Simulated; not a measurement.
# How long does HSE06 take for La16NO24?

The system is a supercell of composition La16NO24. A run at the HSE06 level (41 atoms, 1×1×1 shifted k mesh) needed 6.9 min, on 8 threads of an Intel Xeon Platinum 8259CL (Cascade Lake), building on an earlier run. Every run below took under ten minutes.

Cell: 41 atoms, edges of 7.881, 7.881 and 12.376 Å, angles of 90°, 90° and 120°, 16.24 Å³ per atom. Single points with forces, run with an electronic-structure code. Settings: a 1×1×1 shifted k mesh; spin-polarised; total moment held. Hardware for each run: 8 threads of an Intel Xeon Platinum 8259CL (Cascade Lake).

| Method | Basis | Gap (eV) | Largest force (eV/Å) | Net moment (μB) | Wall time | Notes |
| --- | --- | --- | --- | --- | --- | --- |
| PBE | PAW (an earlier set), 550 eV | 0.78 | 0.020 | 1.00 | 29 s |  |
| r²SCAN | PAW (an earlier set), 500 eV | 1.37 | 0.143 | 1.00 | 42 s |  |
| HSE06 | PAW (an earlier set), 420 eV | 2.48 | 0.531 | 1.00 | 6.9 min | started from an earlier run; also populations, field gradients and analysis of states |

No ratio to PBE is drawn for r²SCAN or HSE06, since the runs differ in settings.

The HSE06 run was launched with `dft run input.yaml --threads 8 --pin off --max-ram 19783MiB --backend cpu --events-out ev --progress --plain --runs-dir out`.

Times are wall-clock times, each measured once on a shared host, where other jobs can slow it. The program was a development build of December 2026, and later builds may differ in speed. With spin, its times can include a search for a lower state. Gaps lie between the cell's highest filled and lowest empty level on the k mesh. The 1×1×1 mesh is coarse, and a denser one would cost more. The results hold for the settings shown, and need not be converged.
